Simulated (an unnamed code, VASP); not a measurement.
# What HSE06 cost for Mg16Te16

The system is a slab of composition Mg16Te16. A run at the HSE06 level (32 atoms, 3×4×1 k mesh) finished in 1.7 min in the unnamed code, on one NVIDIA GB300 GPU and 8 threads of an Arm Neoverse V2.

Cell: 32 atoms, edges of 7.414, 4.561 and 41.968 Å, angles of 90°. Single point with forces, populations and analysis of states, run with the unnamed code. Settings: plane waves to 420 eV with PAW; a 3×4×1 k mesh; no spin polarisation. HSE06 took 1.7 min on one NVIDIA GB300 GPU and 8 threads of an Arm Neoverse V2. Result: gap 3.28 eV, largest force 0.072 eV/Å.

Another structure of this composition: 32 atoms, edges of 7.497, 7.984 and 30.134 Å, angles of 90°. Single point with forces and stress, run with VASP 6.6.1. Settings: plane waves to 520 eV with PAW (Mg, Te); a 3×3×1 k mesh; no spin polarisation; PBE. Result: gap 2.50 eV, largest force 0.036 eV/Å.

The HSE06 run was launched with `dft run in.yaml --threads 8 --pin off --max-ram 118750MiB --runs-dir r --events-out ev --progress --plain --backend cuda --devices 0,`.

Each time is the wall time of a single run on a host shared with other jobs, which makes it rough. Other jobs may have used the GPU too. The unnamed code was a development build of December 2026, and later builds may differ in speed. Gaps lie between the cell's highest filled and lowest empty level on the k mesh. Results belong to these settings; their convergence is not shown here.
